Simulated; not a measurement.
# C3H4AlI at 11 levels of theory: results, times and hardware

C3H4AlI has 9 atoms, and is taken here as neutral and with spin multiplicity 1. A run at the CCSD(T)/def2-TZVPP level (241 basis functions) finished in 89 s, on 4 threads of an Intel Xeon Platinum 8581C (Emerald Rapids). Every run below took under five minutes.

Neighbour distances include: C–I 2.13 Å, Al–C 1.92 to 2.25 Å, C–C 1.34 to 1.51 Å, Al–H 1.58 Å. Single points, run with an electronic-structure code. Settings: core potential. Each run used 4 threads of an Intel Xeon Platinum 8581C (Emerald Rapids).

| Method | Basis | Energy (hartree) | Correlation energy (hartree) | HOMO–LUMO gap (eV) | Dipole (D) | Wall time | Notes |
| --- | --- | --- | --- | --- | --- | --- | --- |
| BLYP-D4 | def2-TZVPP (241 functions) | −656.78301 | – | 3.51 | – | 1.8 s |  |
| revPBE-D4 | def2-TZVPP (241 functions) | −656.85076 | – | 3.59 | – | 1.7 s |  |
| B97M-V | def2-TZVPP (241 functions) | −656.80605 | – | 4.00 | – | 6.0 s |  |
| r²SCAN-D4 | def2-TZVPP (241 functions) | −656.89053 | – | 4.05 | 2.21 | 3.1 s | also forces |
| HSE06-D4 | def2-TZVPP (241 functions) | −656.61740 | – | 4.70 | – | 2.8 s |  |
| PBE0-D4 | def2-TZVPP (241 functions) | −656.63192 | – | 5.45 | – | 2.5 s |  |
| r²SCAN0-D4 | def2-TZVPP (241 functions) | −656.84655 | – | 5.75 | – | 3.5 s |  |
| PBE-QIDH | def2-TZVPP (241 functions) | −656.36328 | – | – | – | 4.6 s | 12 frozen orbitals |
| MP2 | def2-QZVPP (443 functions) | −655.78742 | −1.26385 | – | – | 16 s | 12 frozen orbitals |
| RPA@PBE | def2-TZVPP (241 functions) | −655.99690 | −1.54133 | – | – | 5.5 s | 12 frozen orbitals |
| CCSD(T) | def2-TZVPP (241 functions) | −655.60193 | −1.09145 | – | – | 89 s | 12 frozen orbitals |

On like hardware and at like settings, PBE-QIDH/def2-TZVPP took about 2.6 times as long as BLYP-D4/def2-TZVPP, RPA@PBE/def2-TZVPP about 3.1 times and CCSD(T)/def2-TZVPP about 50 times. No ratio to BLYP-D4/def2-TZVPP is drawn for r²SCAN-D4/def2-TZVPP or MP2/def2-QZVPP, since the runs differ in settings.

The CCSD(T)/def2-TZVPP run was launched with `dft run in.yaml --threads 4 --pin off --events-out ev --progress --plain --max-ram 10444MiB`.

Each time is the wall time of a single run on a host shared with other jobs, which makes it rough. The times of the program are those of a development build of December 2026. Unless noted, its times include a search for a lower state from other starts. The results hold for the settings shown, and need not be converged.
